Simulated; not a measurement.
The cost of calculations on SnSiNH3

SnSiNH3 (SMILES [SiH3][N]=[Sn]) has 6 atoms, and is taken here as neutral and with spin multiplicity 1. A run at the CCSD(T)/def2-TZVPP level (165 basis functions) took 37 s, on 2 threads of an Arm Neoverse V1. Every run below took under a minute.

Neighbour distances: Sn–N 1.87 Å, Si–N 1.71 Å, Si–H 1.50 Å. Single points, computed with an electronic-structure code. Settings: core potential. Hardware for each run: 2 threads of an Arm Neoverse V1.

Method   Basis                       Energy (hartree)  Correlation energy (hartree)  HOMO–LUMO gap (eV)  Dipole (D)  Wall time  Notes
PBE0     def2-TZVPD (163 functions)  −560.19990        –                             4.85                3.69        3.9 s      also forces
CCSD(T)  def2-TZVPP (165 functions)  −559.19347        −0.68215                      –                   –           37 s       10 frozen orbitals

No cost ratio is given, since the runs differ in settings.

Another geometry was used too. Neighbour distances: Sn–N 1.84 Å, Si–N 1.73 Å, Si–H 1.47 Å. Single point, run with an electronic-structure code. Settings: def2-SVP (73 functions); no search from other starts; core potential. r²SCAN-D4 took 1.1 s on 2 threads of an Arm Neoverse V1. Result: energy −560.22650 hartree.

The CCSD(T)/def2-TZVPP run was launched with:
    dft run input.yaml --threads 2 --pin off --max-ram 4350MiB --events-out events.jsonl --progress --plain --runs-dir runs

Each time is the wall time of a single run on a shared host, where other jobs can slow it. The program was a development build of December 2026, and later builds may differ in speed. Unless noted, its times include a search for a lower state from other starts. The results hold for the settings shown, and need not be converged.
